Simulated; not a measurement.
# The cost of calculations on AlSiH4F2

AlSiH4F2 has 8 atoms, and is taken here as neutral and with spin multiplicity 2. A geometry optimisation at the BHLYP-D4/def2-SVP level (84 basis functions) finished in 74 s, on 2 threads of an Intel Xeon Platinum 8488C (Sapphire Rapids). Every run below took under five minutes.

Neighbour distances at the start: Al–F 1.64 to 1.67 Å, Si–H 1.49 Å, Al–H 1.55 Å. No bond of normal length joins AlHF2 and SiH3, which come within 2.80 Å. Geometry optimisation, computed with an electronic-structure code. Settings: def2-SVP (84 functions); unrestricted. BHLYP-D4 took 74 s on 2 threads of an Intel Xeon Platinum 8488C (Sapphire Rapids). Result: energy −733.69871 hartree, dipole 2.89 D.

Neighbour distances at the start: Al–F 1.70 Å, Si–H 1.51 Å, Al–H 1.57 Å. No bond of normal length joins AlHF2 and SiH3, which come within 2.66 Å. Geometry optimisation, run with an electronic-structure code. Settings: cc-pVDZ (84 functions); unrestricted. PBE-D4 took 56 s on 2 threads of an Arm Neoverse V2. Result: energy −733.60921 hartree, dipole 2.38 D.

The BHLYP-D4/def2-SVP run was launched with `dft run input.yaml --threads 2 --pin off --max-ram 3072MiB --backend cpu --events-out ev --progress --plain --runs-dir out`.

Each time is the wall time of a single run on a host shared with other jobs, which makes it rough. The program was a development build of December 2026, and later builds may differ in speed. Unless noted, its times include a search for a lower state from other starts. Results belong to these settings; their convergence is not shown here.
